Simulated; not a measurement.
# Si2NH5O at 2 levels of theory: results, times and hardware

Si2NH5O (SMILES N=[SiH]O[SiH3]) has 9 atoms, and is taken here as neutral and with spin multiplicity 1. A run at the r²SCAN-D4/def2-SVP level (89 basis functions) finished in 2.5 s, on 2 threads of an Arm Neoverse N1. Every run below took under ten seconds.

Neighbour distances: Si–O 1.62 Å, Si–N 1.61 Å, Si–H 1.44 to 1.46 Å, N–H 1.01 Å. Single points, computed with an electronic-structure code. Hardware for each run: 2 threads of an Arm Neoverse N1.
- r²SCAN-D4 (def2-SVP, 89 functions; no search from other starts): 2.5 s; energy −711.59618 hartree
- HF (STO-3G, 33 functions): 0.22 s; energy −701.63362 hartree

No cost ratio is given, since the runs differ in settings.

The r²SCAN-D4/def2-SVP run was launched with `dft run input.yaml --threads 2 --pin off --max-ram 4350MiB --events-out events.jsonl --progress --plain --runs-dir runs`.

Times are wall-clock times, each measured once on a shared host, where other jobs can slow it. The times of the program are those of a development build of December 2026. Unless noted, its times include a search for a lower state from other starts. The results hold for the settings shown, and need not be converged.
